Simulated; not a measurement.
# Timings for C4H12Si2: r²SCANh and PBE0

C4H12Si2 (SMILES C[SiH2]C(C)=C[SiH3]) has 18 atoms, and is taken here as neutral and with spin multiplicity 1. A geometry optimisation at the PBE0/STO-3G level (50 basis functions) finished in 47 s, on 1 thread of an Arm Neoverse N1.

Neighbour distances at the start: Si–C 1.81 to 1.87 Å, C–C 1.38 to 1.50 Å, Si–H 1.48 to 1.51 Å, C–H 1.03 to 1.22 Å. Geometry optimisations, computed with an electronic-structure code. Settings: STO-3G (50 functions).
- PBE0 (no search from other starts): 47 s on 1 thread of an Arm Neoverse N1; energy −729.62371 hartree, dipole 0.33 D
- r²SCANh: 1.9 min on 1 thread of an Arm Neoverse V1; energy −729.91025 hartree, dipole 0.36 D

No cost ratio is given, since the runs differ in hardware and settings.

The PBE0 run was launched with `dft run input.yaml --threads 1 --pin off --max-ram 2048MiB --backend cpu --events-out ev --progress --plain --runs-dir out`.

Each time is the wall time of a single run on a shared host, where other jobs can slow it. The program was a development build of December 2026, and later builds may differ in speed. Unless noted, its times include a search for a lower state from other starts. The results hold for the settings shown, and need not be converged.
